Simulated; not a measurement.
# How long does CCSD(T) take for C4H6N2O?

C4H6N2O (SMILES OCc1ncc[nH]1) has 13 atoms, and is taken here as neutral and with spin multiplicity 1. A run at the CCSD(T)/def2-SVP level (128 basis functions) finished in 34 s, on 2 threads of an Intel Xeon at 2.7 GHz.

Neighbour distances include: C–O 1.41 Å, C–N 1.31 to 1.37 Å, C–C 1.38 to 1.49 Å, O–H 0.96 Å. Single points, run with an electronic-structure code. Each one ran with 2 threads of an Intel Xeon at 2.7 GHz.

| Method | Basis | Energy (hartree) | Correlation energy (hartree) | HOMO–LUMO gap (eV) | Dipole (D) | Wall time | Notes |
| --- | --- | --- | --- | --- | --- | --- | --- |
| PBE0 | def2-SVPD (191 functions) | −340.14783 | – | 6.56 | 3.20 | 6.3 s | also forces |
| MP2 | def2-TZVPP (301 functions) | −340.12873 | −1.28388 | – | – | 13 s | 7 frozen orbitals |
| CCSD(T) | def2-SVP (128 functions) | −339.57241 | −1.11580 | – | – | 34 s | 7 frozen orbitals |

No ratio to PBE0/def2-SVPD is drawn for MP2/def2-TZVPP or CCSD(T)/def2-SVP, since the runs differ in settings.

Another geometry was used too. Neighbour distances include: C–O 1.41 Å, C–N 1.31 to 1.37 Å, C–C 1.36 to 1.49 Å, O–H 0.96 Å. Single point, computed with an electronic-structure code. Settings: def2-SVP (128 functions); no search from other starts. r²SCAN-D4 took 2.5 s on 2 threads of an Intel Xeon at 2.7 GHz. Result: energy −340.31311 hartree.

The CCSD(T)/def2-SVP run was launched with `dft run input.yaml --threads 2 --pin off --max-ram 4350MiB --events-out events.jsonl --progress --plain --runs-dir runs`.

Times are wall-clock times, each measured once on a host shared with other jobs, which makes it rough. The times of the program are those of a development build of December 2026. Unless noted, its times include a search for a lower state from other starts. The results hold for the settings shown, and need not be converged.
